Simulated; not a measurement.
SnSiH4F at 6 levels of theory: results, times and hardware

SnSiH4F has 7 atoms, and is taken here with a charge of +1 and with spin multiplicity 1. A run at the CCSD(T)/def2-TZVPP level (179 basis functions) finished in 66 s, on 2 threads of an Arm Neoverse V1. Every run below took under five minutes.

Neighbour distances: Sn–Si 2.49 Å, Sn–H 1.72 to 2.07 Å, Si–H 1.60 to 1.63 Å, F–H 0.93 Å. No bond of normal length joins HF and SnSiH3, which come within 2.50 Å. Single points, computed with an electronic-structure code. Settings: def2-TZVPP (179 functions); core potential. Each run used 2 threads of an Arm Neoverse V1.

Method     Energy (hartree)  Correlation energy (hartree)  HOMO–LUMO gap (eV)  Wall time  Notes
PBE-D4     −605.53327        –                             –                   2.0 s
r²SCAN-D4  −605.78324        –                             –                   4.6 s
B3LYP-D4   −605.88065        –                             –                   2.7 s
PBE0-D4    −605.56282        –                             5.00                3.0 s
ωB97M-V    −605.66770        –                             –                   10 s
CCSD(T)    −604.53068        −0.74193                      –                   66 s       10 frozen orbitals

With matching settings and hardware, r²SCAN-D4 took about 2.3 times as long as PBE-D4, ωB97M-V about 5.0 times and CCSD(T) about 33 times.

The CCSD(T) run was launched with:
    dft run in.yaml --threads 2 --pin off --events-out ev --progress --plain --max-ram 4352MiB

Each time is the wall time of a single run on a shared host, where other jobs can slow it. The program was a development build of December 2026, and later builds may differ in speed. Unless noted, its times include a search for a lower state from other starts. The results hold for the settings shown, and need not be converged.
